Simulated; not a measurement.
How long does CCSD(T) take for ZnBHS?

ZnBHS has 4 atoms, and is taken here as neutral and with spin multiplicity 1. A run at the CCSD(T)/def2-TZVPP level (151 basis functions) needed 17 s, on 2 threads of an Arm Neoverse V2. Every run below took under a minute.

Neighbour distances: B–S 1.60 Å, B–H 1.17 Å. No bond of normal length joins BHS and Zn, which come within 3.41 Å. Single points, computed with an electronic-structure code. Settings: def2-TZVPP (151 functions). Each run used 2 threads of an Arm Neoverse V2.

Method     Energy (hartree)  Correlation energy (hartree)  HOMO–LUMO gap (eV)  Wall time  Notes
PBE-D4     −2202.58977       –                             –                   1.4 s
r²SCAN-D4  −2202.99960       –                             –                   3.0 s
B3LYP-D4   −2203.15173       –                             –                   2.1 s
PBE0-D4    −2202.63889       –                             5.04                2.0 s
ωB97M-V    −2202.93455       –                             –                   6.5 s
CCSD(T)    −2201.39956       −0.76635                      –                   17 s       15 frozen orbitals

On like hardware and at like settings, r²SCAN-D4 took about 2.1 times as long as PBE-D4, ωB97M-V about 4.7 times and CCSD(T) about 12 times.

The CCSD(T) run was launched with:
    dft run in.yaml --threads 2 --pin off --events-out ev --progress --plain --max-ram 4352MiB

Times are wall-clock times, each measured once on a host shared with other jobs, which makes it rough. The program was a development build of December 2026, and later builds may differ in speed. Unless noted, its times include a search for a lower state from other starts. Results belong to these settings; their convergence is not shown here.
